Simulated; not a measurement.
In7Sb7: results and run times by method

In7Sb7 has 14 atoms, and is taken here as neutral and with spin multiplicity 3, which need not be its ground state. A run at the PBE0-D4/def2-TZVP level (700 basis functions) needed 30 s, on one NVIDIA H100 GPU and 2 threads of an AMD EPYC 7R13 (Zen 3).

Neighbour distances: Sb–Sb 2.89 Å, In–Sb 2.69 to 3.47 Å, In–In 3.15 to 3.51 Å. Single points, run with an electronic-structure code. Settings: def2-TZVP (700 functions); unrestricted; no search from other starts; density fitting; core potential. Each run used one NVIDIA H100 GPU and 2 threads of an AMD EPYC 7R13 (Zen 3).

Method   Energy (hartree)  Wall time  Notes
PBE-D4   −3013.42256       8.5 s      started from an earlier run
PBE0-D4  −3013.45305       30 s

No cost ratio is given, since the runs differ in settings.

The PBE0-D4 run was launched with:
    dft run in.yaml --threads 2 --pin off --events-out ev --progress --plain --max-ram 31744MiB --backend cuda --devices 0, --max-vram 18GiB

Times are wall-clock times, each measured once on a host shared with other jobs, which makes it rough. Other jobs may have used the GPU too. The program was a development build of December 2026, and later builds may differ in speed. Results belong to these settings; their convergence is not shown here.
